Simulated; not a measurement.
# What PBE and CCSD(T) cost for GeH4OF

GeH4OF has 7 atoms, and is taken here with a charge of +1 and with spin multiplicity 1. A run at the CCSD(T)/def2-TZVPP level (166 basis functions) took 17 s, on 2 threads of an AMD EPYC 9B45 (Zen 5). Every run below took under a minute.

Neighbour distances: Ge–O 2.05 Å, Ge–H 1.58 Å, F–H 0.93 Å, O–H 0.97 Å. No bond of normal length joins GeH3O and HF, which come within 2.28 Å. Single points, run with an electronic-structure code. Settings: def2-TZVPP (166 functions). Hardware for each run: 2 threads of an AMD EPYC 9B45 (Zen 5).

| Method | Energy (hartree) | Correlation energy (hartree) | HOMO–LUMO gap (eV) | Wall time | Notes |
| --- | --- | --- | --- | --- | --- |
| PBE-D4 | −2253.79858 | – | – | 0.65 s |  |
| r²SCAN-D4 | −2254.19432 | – | – | 1.1 s |  |
| B3LYP-D4 | −2254.34742 | – | – | 1.9 s |  |
| PBE0-D4 | −2253.84945 | – | 5.68 | 0.95 s |  |
| ωB97M-V | −2254.11979 | – | – | 2.5 s |  |
| CCSD(T) | −2252.61315 | −0.77982 | – | 17 s | 11 frozen orbitals |

With matching settings and hardware, ωB97M-V took about 2.3 times as long as r²SCAN-D4, and CCSD(T) about 16 times. No ratio to r²SCAN-D4 is drawn for PBE0-D4, because of a very short run.

The CCSD(T) run was launched with `dft run in.yaml --threads 2 --pin off --events-out ev --progress --plain --max-ram 4352MiB`.

Times are wall-clock times, each measured once on a host shared with other jobs, which makes it rough. The program was a development build of December 2026, and later builds may differ in speed. Unless noted, its times include a search for a lower state from other starts. Results belong to these settings; their convergence is not shown here.
